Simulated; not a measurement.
# Timings for BH2O: PBE, CCSD(T) and more

BH2O has 4 atoms, and is taken here with a charge of +1 and with spin multiplicity 3, which need not be its ground state. A run at the CCSD(T)/def2-QZVPP level (174 basis functions) finished in 22 s, on 4 threads of an Arm Neoverse V1. Every run below took under a minute.

Neighbour distances: B–O 1.28 Å, B–H 1.21 Å. Single points, run with an electronic-structure code. Settings: unrestricted.

| Method | Basis | Energy (hartree) | Correlation energy (hartree) | Wall time | Hardware | Notes |
| --- | --- | --- | --- | --- | --- | --- |
| LDA | cc-pVDZ (38 functions) | −99.89882 | – | 0.87 s | 1 thread, Intel Xeon at 2.6 GHz |  |
| PBE | cc-pVDZ (38 functions) | −100.63585 | – | 2.3 s | 1 thread, Intel Xeon at 2.6 GHz |  |
| r²SCAN | cc-pVDZ (38 functions) | −100.71001 | – | 3.3 s | 1 thread, Intel Xeon at 2.6 GHz |  |
| HF | cc-pVDZ (38 functions) | −100.26453 | – | 0.42 s | 1 thread, Intel Xeon at 2.6 GHz |  |
| B3LYP | cc-pVDZ (38 functions) | −100.76793 | – | 2.0 s | 1 thread, Intel Xeon at 2.6 GHz |  |
| PBE0 | cc-pVDZ (38 functions) | −100.64370 | – | 2.2 s | 1 thread, Intel Xeon at 2.6 GHz |  |
| ωB97M-V | cc-pVDZ (38 functions) | −100.71874 | – | 7.5 s | 1 thread, Intel Xeon at 2.6 GHz |  |
| PBE-QIDH | cc-pVDZ (38 functions) | −100.59886 | – | 3.3 s | 1 thread, Intel Xeon at 2.6 GHz | 2 frozen orbitals |
| MP2 | 6-31++G** (50 functions) | −100.44880 | −0.18830 | 0.72 s | 1 thread, Intel Xeon at 2.6 GHz | 2 frozen orbitals |
| RPA@PBE | cc-pVDZ (38 functions) | −100.62567 | −0.38316 | 3.0 s | 1 thread, Intel Xeon at 2.6 GHz | 2 frozen orbitals |
| CCSD(T) | cc-pVDZ (38 functions) | −100.49688 | −0.23234 | 1.9 s | 1 thread, Intel Xeon at 2.6 GHz | 2 frozen orbitals |
| CCSD(T) | cc-pVTZ (88 functions) | −100.58661 | −0.29087 | 7.0 s | 1 × NVIDIA H100 + 2 threads, AMD EPYC 7R13 (Zen 3) | 2 frozen orbitals; also forces |
| CCSD(T) | def2-QZVPP (174 functions) | −100.61355 | −0.30861 | 22 s | 4 threads, Arm Neoverse V1 | 2 frozen orbitals |
| CCSDT(Q) | cc-pVDZ (38 functions) | −100.49820 | −0.23367 | 10 s | 1 thread, Intel Xeon at 2.6 GHz | 2 frozen orbitals |

No ratio to PBE/cc-pVDZ is drawn for the higher levels, because of different hardware or settings or searches for a lower state. CCSDT(Q)/cc-pVDZ lies 1.32 millihartree below CCSD(T)/cc-pVDZ.

The CCSD(T)/def2-QZVPP run was launched with `dft run in.yaml --threads 4 --pin off --events-out ev --progress --plain --max-ram 9574MiB`.

Times are wall-clock times, each measured once on a shared host, where other jobs can slow it. Other jobs may have used the GPU too. The times of the program are those of a development build of December 2026. Unless noted, its times include a search for a lower state from other starts. The results hold for the settings shown, and need not be converged.
